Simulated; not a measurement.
# Timings for CHGeMgS: HF and r²SCAN

CHGeMgS has 5 atoms, and is taken here with a charge of −1 and with spin multiplicity 1. A run at the r²SCAN-D4/def2-SVPD level (114 basis functions) took 4.8 s, on 2 threads of an Intel Xeon at 2.5 GHz (Skylake/Cascade Lake). Every run below took under ten seconds.

Neighbour distances: Ge–S 2.33 Å, Mg–Ge 2.50 Å, Ge–C 1.95 Å, C–S 1.76 Å. No bond of normal length joins CGeMgS and H, which come within 2.30 Å. Single points, computed with an electronic-structure code. Each one ran with 2 threads of an Intel Xeon at 2.5 GHz (Skylake/Cascade Lake).

| Method | Basis | Energy (hartree) | Wall time | Notes |
| --- | --- | --- | --- | --- |
| r²SCAN-D4 | def2-SVPD (114 functions) | −2713.33890 | 4.8 s | no search from other starts |
| HF | STO-3G (42 functions) | −2679.58026 | 1.4 s |  |

No cost ratio is given, since the runs differ in settings.

The r²SCAN-D4/def2-SVPD run was launched with `dft run input.yaml --threads 2 --pin off --max-ram 4350MiB --events-out events.jsonl --progress --plain --runs-dir runs`.

Times are wall-clock times, each measured once on a shared host, where other jobs can slow it. The times of the program are those of a development build of December 2026. Unless noted, its times include a search for a lower state from other starts. Results belong to these settings; their convergence is not shown here.
